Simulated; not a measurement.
# Timings for CH4BOSb: LDA, CCSD(T) and more

CH4BOSb has 8 atoms, and is taken here as neutral and with spin multiplicity 1. A run at the CCSD(T)/def2-TZVPP level (199 basis functions) needed 2.2 min, on 2 threads of an Arm Neoverse V2.

Neighbour distances include: B–Sb 2.12 Å, C–O 1.33 Å, B–C 1.49 Å, Sb–H 1.72 Å. Single points, computed with an electronic-structure code. Settings: core potential. Each one ran with 2 threads of an Arm Neoverse V2.

| Method | Basis | Energy (hartree) | Correlation energy (hartree) | HOMO–LUMO gap (eV) | Dipole (D) | Wall time | Notes |
| --- | --- | --- | --- | --- | --- | --- | --- |
| LDA | def2-TZVPP (199 functions) | −379.28182 | – | 2.12 | – | 1.4 s |  |
| revPBE-D4 | def2-TZVPP (199 functions) | −380.86723 | – | 2.15 | – | 2.3 s |  |
| B97M-V | def2-TZVPP (199 functions) | −380.82390 | – | 2.33 | – | 11 s |  |
| r²SCAN-D4 | def2-TZVPP (199 functions) | −380.85507 | – | 2.36 | 2.96 | 5.5 s | also forces |
| HSE06-D4 | def2-TZVPP (199 functions) | −380.67302 | – | 2.89 | – | 3.2 s |  |
| PBE0-D4 | def2-TZVPP (199 functions) | −380.68213 | – | 3.63 | – | 3.0 s |  |
| r²SCANh-D4 | def2-TZVPP (199 functions) | −380.83295 | – | 2.92 | – | 6.0 s |  |
| B2PLYP | def2-TZVPP (199 functions) | −380.51559 | – | – | – | 7.0 s | 7 frozen orbitals |
| MP2 | def2-QZVPP (373 functions) | −380.12832 | −1.13975 | – | – | 29 s | 7 frozen orbitals |
| RPA@PBE | def2-TZVPP (199 functions) | −380.24555 | −1.31674 | – | – | 7.5 s | 7 frozen orbitals |
| CCSD(T) | def2-TZVPP (199 functions) | −379.89242 | −0.91190 | – | – | 2.2 min | 7 frozen orbitals |

On like hardware and at like settings, B2PLYP/def2-TZVPP took about 5.0 times as long as LDA/def2-TZVPP, RPA@PBE/def2-TZVPP about 5.4 times and CCSD(T)/def2-TZVPP about 94 times. No ratio to LDA/def2-TZVPP is drawn for r²SCAN-D4/def2-TZVPP or MP2/def2-QZVPP, since the runs differ in settings.

The CCSD(T)/def2-TZVPP run was launched with `dft run in.yaml --threads 2 --pin off --events-out ev --progress --plain --max-ram 4352MiB`.

Each time is the wall time of a single run on a host shared with other jobs, which makes it rough. The program was a development build of December 2026, and later builds may differ in speed. Unless noted, its times include a search for a lower state from other starts. The results hold for the settings shown, and need not be converged.
